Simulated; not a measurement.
What PBE and CCSDT(Q) cost for CH3Ga

CH3Ga has 5 atoms, and is taken here with a charge of +1 and with spin multiplicity 4, which need not be its ground state. A run at the CCSDT(Q)/cc-pVDZ level (56 basis functions) took 18 s, on 1 thread of an Arm Neoverse V2. Every run below took under a minute.

Neighbour distances: Ga–C 1.96 Å, Ga–H 1.60 Å, C–H 1.09 Å. Single points, run with an electronic-structure code. Hardware for each run: 1 thread of an Arm Neoverse V2.

Method          Basis                   Energy (hartree)  Correlation energy (hartree)  Wall time  Notes
LDA             cc-pVDZ (56 functions)  −1960.79110       –                             0.63 s     unrestricted
PBE             cc-pVDZ (56 functions)  −1963.87914       –                             1.3 s      unrestricted
B97M-V          cc-pVDZ (56 functions)  −1963.85083       –                             7.0 s      unrestricted
r²SCAN          cc-pVDZ (56 functions)  −1964.19637       –                             3.9 s      unrestricted; also forces
HF              cc-pVDZ (56 functions)  −1962.39307       –                             0.93 s     unrestricted
B3LYP           cc-pVDZ (56 functions)  −1964.28183       –                             1.8 s      unrestricted
PBE0            cc-pVDZ (56 functions)  −1963.92636       –                             2.3 s      unrestricted; also forces
ωB97M-V         cc-pVDZ (56 functions)  −1964.08876       –                             9.0 s      unrestricted; also forces
B2PLYP          cc-pVDZ (56 functions)  −1963.76272       –                             2.7 s      15 frozen orbitals; unrestricted
MP2             6-31G (44 functions)    −1962.16635       −0.08399                      0.45 s     15 frozen orbitals; unrestricted
RPA@PBE         cc-pVDZ (56 functions)  −1962.66087       −0.29906                      2.5 s      15 frozen orbitals; unrestricted
SC-NEVPT2(5,7)  STO-3G (26 functions)   −1939.91052       –                             2.0 s      frozen core; restricted open-shell
CCSD(T)         cc-pVDZ (56 functions)  −1962.56700       −0.17394                      5.0 s      15 frozen orbitals; unrestricted; also forces
CCSDT(Q)        cc-pVDZ (56 functions)  −1962.56826       −0.17519                      18 s       15 frozen orbitals; unrestricted

No ratio to PBE/cc-pVDZ is drawn for the higher levels, because of different settings or searches for a lower state. CCSDT(Q)/cc-pVDZ lies 1.26 millihartree below CCSD(T)/cc-pVDZ.

The CCSDT(Q)/cc-pVDZ run was launched with:
    dft run in.yaml --threads 1 --pin off --events-out ev --progress --plain --max-ram 2393MiB

Each time is the wall time of a single run on a shared host, where other jobs can slow it. The program was a development build of December 2026, and later builds may differ in speed. Unless noted, its times include a search for a lower state from other starts. Results belong to these settings; their convergence is not shown here.
